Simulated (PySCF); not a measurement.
# ErH4S2: results and run times by method

ErH4S2 has 7 atoms, and is taken here with a charge of +3 and with spin multiplicity 1. A run at the TPSSh level (89 basis functions) needed 5.7 s in PySCF, on 2 threads of an Arm Neoverse V1, building on an earlier run. Every run below took under ten seconds.

Neighbour distances: Er–S 2.75 Å, S–H 1.37 Å. Single points with forces, computed with PySCF 2.14.0. Settings: Er lcecp-1-SVP with ECP57, S def2-SVP, H def2-SVP (89 functions); density fitting; 11 f electrons in the core, outside the multiplicity; started from an earlier run. Each one ran with 2 threads of an Arm Neoverse V1.
- TPSS: 6.3 s; energy −835.59512 hartree, HOMO–LUMO gap 3.06 eV
- HF: 1.8 s; energy −833.80675 hartree, HOMO–LUMO gap 10.65 eV
- TPSSh: 5.7 s; energy −835.57848 hartree, HOMO–LUMO gap 3.86 eV
- ωB97X: 5.1 s; energy −835.53957 hartree, HOMO–LUMO gap 9.44 eV

No ratio to TPSS is drawn for TPSSh or ωB97X, because of a start from an earlier run.

The TPSSh run was launched with `OMP_NUM_THREADS=2 python run.py`.

Each time is the wall time of a single run on a shared host, where other jobs can slow it. Results belong to these settings; their convergence is not shown here.
